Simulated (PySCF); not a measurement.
# How long does PBE0 take for C6H6ClN?

C6H6ClN (SMILES CC(C=CC#N)=CCl) has 14 atoms, and is taken here as neutral and with spin multiplicity 1. An NMR calculation at the PBE0/pcSseg-1 level (173 basis functions) took 31 s in PySCF, on 1 thread of an Arm Neoverse V2. Every run below took under a minute.

Neighbour distances: C–Cl 1.71 Å, C–N 1.15 Å, C–C 1.34 to 1.50 Å, C–H 1.08 to 1.09 Å. NMR calculations, run with PySCF 2.14.0 (with in-house routines). Settings: pcSseg-1 (173 functions); density fitting. Each run used 1 thread of an Arm Neoverse V2.
- PW91: 29 s; mean C shielding 69.3 ppm, mean H shielding 27.21 ppm, HOMO–LUMO gap 3.06 eV
- PBE0 (also field gradients, a triplet excitation and fields on a grid): 31 s; mean C shielding 73.6 ppm, mean H shielding 27.23 ppm, HOMO–LUMO gap 4.86 eV

No cost ratio is given, since the runs differ in settings.

Times are wall-clock times, each measured once on a shared host, where other jobs can slow it. The results hold for the settings shown, and need not be converged.
